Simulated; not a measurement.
# What PBE and HSE06 cost for Al17N15

The system is a supercell of composition Al17N15 with a charge of −1 per cell. A run at the HSE06 level (32 atoms, 1×1×1 shifted k mesh) needed 59 s, on one NVIDIA H100 GPU and 2 threads of an AMD EPYC 7R13 (Zen 3), building on an earlier run. Every run below took under five minutes.

Cell: 32 atoms, edges of 6.260, 6.260 and 10.036 Å, angles of 90°, 90° and 120°, 10.65 Å³ per atom. Single points with forces, computed with an electronic-structure code. Settings: a 1×1×1 shifted k mesh; spin-polarised; total moment held. Each run used one NVIDIA H100 GPU and 2 threads of an AMD EPYC 7R13 (Zen 3).

| Method | Basis | Gap (eV) | Largest force (eV/Å) | Net moment (μB) | Wall time | Notes |
| --- | --- | --- | --- | --- | --- | --- |
| PBE | PAW, 550 eV | 0.84 | 0.027 | 1.00 | 26 s |  |
| r²SCAN | PAW, 500 eV | 1.37 | 0.169 | 1.00 | 25 s |  |
| HSE06 | PAW, 420 eV | 1.88 | 0.142 | 1.00 | 59 s | started from an earlier run; also populations, field gradients and analysis of states |

No ratio to PBE is drawn for r²SCAN or HSE06, since the runs differ in settings. At one k point in this cell, the results of HSE06 may be off.

Each time is the wall time of a single run on a host shared with other jobs, which makes it rough. Other jobs may have used the GPU too. The times of the program are those of a development build of December 2026. With spin, its times can include a search for a lower state. Gaps lie between the cell's highest filled and lowest empty level on the k mesh. The 1×1×1 mesh is coarse, and a denser one would cost more. Results belong to these settings; their convergence is not shown here.
